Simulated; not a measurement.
# The cost of calculations on NaAlF4

NaAlF4 has 6 atoms, and is taken here as neutral and with spin multiplicity 3, which need not be its ground state. A run at the MP2/def2-TZVP level (193 basis functions) finished in 3.2 s, on 4 threads of an Intel Xeon 6975P-C (Granite Rapids), building on an earlier run. Every run below took under ten seconds.

Neighbour distances: Na–Al 3.02 Å, Al–F 1.67 to 1.83 Å, Na–F 2.13 Å. Single points, run with an electronic-structure code. Settings: unrestricted; no search from other starts. Each one ran with 4 threads of an Intel Xeon 6975P-C (Granite Rapids).

| Method | Basis | Energy (hartree) | Correlation energy (hartree) | Wall time | Notes |
| --- | --- | --- | --- | --- | --- |
| BLYP-D4 | def2-TZVP (193 functions) | −804.43093 | – | 2.0 s | started from an earlier run |
| PBE-D4 | def2-TZVP (193 functions) | −803.81214 | – | 1.9 s | started from an earlier run |
| B97M-V | def2-TZVP (193 functions) | −804.18486 | – | 5.0 s | started from an earlier run |
| r²SCAN-D4 | def2-TZVP (193 functions) | −804.22231 | – | 3.2 s | started from an earlier run |
| HF | STO-3G (38 functions) | −790.96599 | – | 0.15 s |  |
| PBE0-D4 | def2-TZVP (193 functions) | −803.83073 | – | 3.0 s | started from an earlier run |
| MP2 | def2-TZVP (193 functions) | −803.07189 | −1.21981 | 3.2 s | 10 frozen orbitals; started from an earlier run |

No ratio to PBE-D4/def2-TZVP is drawn for the higher levels, because of a start from an earlier run.

The MP2/def2-TZVP run was launched with `dft run in.yaml --threads 4 --pin off --events-out ev --progress --plain --max-ram 8704MiB`.

Each time is the wall time of a single run on a host shared with other jobs, which makes it rough. The times of the program are those of a development build of December 2026. Results belong to these settings; their convergence is not shown here.
